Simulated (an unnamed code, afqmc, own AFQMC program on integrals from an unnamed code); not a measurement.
# How long does CCSD(T) take for CH3B?

CH3B has 5 atoms, and is taken here as neutral and with spin multiplicity 1. A run at the CCSD(T)/def2-QZVPP level (204 basis functions) needed 29 s in the unnamed code, on 1 thread of an Arm Neoverse V2.

Neighbour distances: B–C 1.51 Å, C–H 1.09 Å, B–H 1.19 Å. Single points, run with the unnamed code.

| Method | Basis | Energy (hartree) | Correlation energy (hartree) | Wall time | Hardware | Notes |
| --- | --- | --- | --- | --- | --- | --- |
| BLYP | cc-pVDZ (43 functions) | −64.59925 | – | 9.0 s | 1 thread, AMD EPYC | unrestricted |
| PBE | cc-pVDZ (43 functions) | −64.53153 | – | 9.0 s | 1 thread, AMD EPYC | unrestricted |
| B97M-V | cc-pVDZ (43 functions) | −64.64614 | – | 18 s | 1 thread, AMD EPYC | unrestricted |
| r²SCAN | cc-pVDZ (43 functions) | −64.58771 | – | 16 s | 1 thread, AMD EPYC | unrestricted |
| HF | cc-pVDZ (43 functions) | −64.18937 | – | 4.8 s | 1 thread, AMD EPYC | unrestricted |
| B3LYP | cc-pVDZ (43 functions) | −64.64148 | – | 4.6 s | 1 thread, AMD EPYC | unrestricted |
| PBE0 | cc-pVDZ (43 functions) | −64.54291 | – | 3.7 s | 1 thread, AMD EPYC | unrestricted |
| ωB97M-V | cc-pVDZ (43 functions) | −64.59120 | – | 15 s | 1 thread, AMD EPYC | unrestricted |
| B2PLYP | cc-pVDZ (43 functions) | −64.55417 | – | 9.5 s | 1 thread, AMD EPYC | 2 frozen orbitals; unrestricted |
| MP2 | cc-pVDZ (43 functions) | −64.39443 | −0.21979 | 1.7 s | 1 thread, AMD EPYC | 2 frozen orbitals |
| RPA@PBE | cc-pVDZ (43 functions) | −64.55334 | −0.39373 | 14 s | 1 thread, AMD EPYC | 2 frozen orbitals; unrestricted |
| CCSD(T) | def2-TZVPP (104 functions) | −64.49750 | −0.30367 | 2.1 s | 1 thread, AMD EPYC 7R13 (Zen 3) | 2 frozen orbitals |
| CCSD(T) | def2-QZVPP (204 functions) | −64.51403 | −0.31715 | 29 s | 1 thread, Arm Neoverse V2 | 2 frozen orbitals |
| CCSDT(Q) | cc-pVDZ (43 functions) | −64.43498 | −0.26034 | 19 s | 1 thread, AMD EPYC | 2 frozen orbitals |

No ratio to PBE/cc-pVDZ is drawn for the higher levels, because of different hardware or settings or searches for a lower state. ⟨S²⟩ of the unrestricted determinant reaches 1.01, against 0.00 for a pure spin state. A busy host probably lengthened the run of HF/cc-pVDZ.

Another geometry was used too. Neighbour distances: B–C 1.37 Å, C–H 1.09 Å, B–H 1.18 Å. The geometry need not be a minimum. Single point, run with afqmc (an in-house AFQMC program). Settings: cc-pVDZ (43 functions); 10 correlated electrons; integrals made beforehand. AFQMC/HF (phaseless, with the HF trial state; statistical error 2.38 millihartree) result: energy −64.48399 hartree.

The CCSD(T)/def2-QZVPP run was launched with `dft run in.yaml --threads 1 --pin off --events-out ev --progress --plain --max-ram 2393MiB`.

Times are wall-clock times, each measured once on a host shared with other jobs, which makes it rough. The times of the unnamed code are those of a development build of December 2026. Unless noted, its times include a search for a lower state from other starts. Results belong to these settings; their convergence is not shown here.
